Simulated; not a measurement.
C4H3CoN2O3 at 6 levels of theory: results, times and hardware

C4H3CoN2O3 has 13 atoms, and is taken here as neutral and with spin multiplicity 3, which need not be its ground state. A run at the PBE0-D4/def2-TZVP level (342 basis functions) took 25 s, on 4 threads of an Arm Neoverse V1, building on an earlier run. Every run below took under a minute.

Neighbour distances include: Co–N 1.80 Å, Co–C 1.80 to 1.88 Å, N–O 1.18 Å, C–O 1.15 Å. Single points, run with an electronic-structure code. Settings: unrestricted; no search from other starts. Each one ran with 4 threads of an Arm Neoverse V1.

Method      Basis                      Energy (hartree)  Wall time  Notes
PBE-D4      def2-TZVP (342 functions)  −1871.64968       10 s       started from an earlier run
B97M-V      def2-TZVP (342 functions)  −1871.97915       40 s       started from an earlier run
r²SCAN-D4   def2-TZVP (342 functions)  −1872.12558       23 s       started from an earlier run
HF          STO-3G (66 functions)      −1846.65484       4.3 s
PBE0-D4     def2-TZVP (342 functions)  −1871.56403       25 s       started from an earlier run
r²SCAN0-D4  def2-TZVP (342 functions)  −1871.93331       43 s       started from an earlier run

No ratio to PBE-D4/def2-TZVP is drawn for the higher levels, because of a start from an earlier run. ⟨S²⟩ of the unrestricted determinant reaches 4.78, against 2.00 for a pure spin state.

The PBE0-D4/def2-TZVP run was launched with:
    dft run in.yaml --threads 4 --pin off --events-out ev --progress --plain --max-ram 4787MiB

Times are wall-clock times, each measured once on a host shared with other jobs, which makes it rough. The program was a development build of December 2026, and later builds may differ in speed. The results hold for the settings shown, and need not be converged.
